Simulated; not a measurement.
# The cost of calculations on SnSi2H5OF

SnSi2H5OF (SMILES [F][SnH-][O+]=[SiH][SiH3]) has 10 atoms, and is taken here as neutral and with spin multiplicity 1. A run at the r²SCAN-D4/def2-SVP level (115 basis functions) needed 2.7 s, on 2 threads of an Intel Xeon Platinum 8259CL (Cascade Lake). Every run below took under ten seconds.

Neighbour distances include: Sn–F 2.12 Å, Sn–O 2.47 Å, Si–Si 2.31 Å, Si–O 1.53 Å. Single points, run with an electronic-structure code. Each run used 2 threads of an Intel Xeon Platinum 8259CL (Cascade Lake).

| Method | Basis | Energy (hartree) | HOMO–LUMO gap (eV) | Wall time | Notes |
| --- | --- | --- | --- | --- | --- |
| r²SCAN-D4 | def2-SVP (115 functions) | −971.00088 | 2.12 | 2.7 s | no search from other starts; core potential |
| HF | STO-3G (60 functions) | −6709.17847 | – | 1.0 s |  |

No cost ratio is given, since the runs differ in settings.

The r²SCAN-D4/def2-SVP run was launched with `dft run input.yaml --threads 2 --pin off --max-ram 4350MiB --events-out events.jsonl --progress --plain --runs-dir runs`.

Times are wall-clock times, each measured once on a host shared with other jobs, which makes it rough. The program was a development build of December 2026, and later builds may differ in speed. Unless noted, its times include a search for a lower state from other starts. The results hold for the settings shown, and need not be converged.
